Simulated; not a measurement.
# The cost of calculations on AlSi5

AlSi5 has 6 atoms, and is taken here with a charge of +1 and with spin multiplicity 3, which need not be its ground state. A run at the PBE0-D4/def2-TZVP level (222 basis functions) needed 14 s, on 4 threads of an Arm Neoverse V2. Every run below took under a minute.

Neighbour distances: Si–Si 2.34 to 2.74 Å, Al–Si 2.45 to 2.75 Å. Single points, computed with an electronic-structure code. Settings: def2-TZVP (222 functions); unrestricted; no search from other starts. Each one ran with 4 threads of an Arm Neoverse V2.
- PBE-D4 (started from an earlier run): 5.5 s; energy −1688.81504 hartree
- r²SCAN-D4 (started from an earlier run): 16 s; energy −1689.49096 hartree
- PBE0-D4: 14 s; energy −1688.94100 hartree

No ratio to PBE-D4 is drawn for r²SCAN-D4 or PBE0-D4, because of different settings or a start from an earlier run.

The PBE0-D4 run was launched with `dft run in.yaml --threads 4 --pin off --events-out ev --progress --plain --max-ram 4787MiB`.

Times are wall-clock times, each measured once on a host shared with other jobs, which makes it rough. The program was a development build of December 2026, and later builds may differ in speed. The results hold for the settings shown, and need not be converged.
